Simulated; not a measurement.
# Timings for CH2BClS: PBE, CCSD(T) and more

CH2BClS has 6 atoms, and is taken here with a charge of +1 and with spin multiplicity 2. A run at the CCSD(T)/def2-TZVPP level (174 basis functions) needed 82 s, on 2 threads of an Intel Xeon Platinum 8375C (Ice Lake). Every run below took under five minutes.

Neighbour distances include: B–Cl 1.72 Å, C–S 1.88 Å, B–S 1.74 Å, B–C 1.52 Å. Single points, computed with an electronic-structure code. Settings: unrestricted. Each one ran with 2 threads of an Intel Xeon Platinum 8375C (Ice Lake).

| Method | Basis | Energy (hartree) | Correlation energy (hartree) | Wall time | Notes |
| --- | --- | --- | --- | --- | --- |
| PBE-D4 | def2-TZVPP (174 functions) | −921.83637 | – | 14 s |  |
| r²SCAN-D4 | def2-TZVPP (174 functions) | −922.18327 | – | 18 s |  |
| B3LYP-D4 | def2-TZVPP (174 functions) | −922.31778 | – | 13 s |  |
| PBE0-D4 | def2-TZVPP (174 functions) | −921.90871 | – | 8.5 s |  |
| ωB97M-V | def2-TZVPP (174 functions) | −922.20142 | – | 31 s |  |
| B2PLYP | def2-TZVPP (174 functions) | −921.95681 | – | 8.0 s | 12 frozen orbitals |
| MP2 | def2-QZVPP (314 functions) | −921.15105 | −0.62238 | 45 s | 12 frozen orbitals |
| CCSD(T) | def2-TZVPP (174 functions) | −921.15466 | −0.65223 | 82 s | 12 frozen orbitals |

No ratio to PBE-D4/def2-TZVPP is drawn for the higher levels, because of different settings or searches for a lower state.

The CCSD(T)/def2-TZVPP run was launched with `dft run in.yaml --threads 2 --pin off --events-out ev --progress --plain --max-ram 4352MiB`.

Times are wall-clock times, each measured once on a host shared with other jobs, which makes it rough. The program was a development build of December 2026, and later builds may differ in speed. Unless noted, its times include a search for a lower state from other starts. Results belong to these settings; their convergence is not shown here.
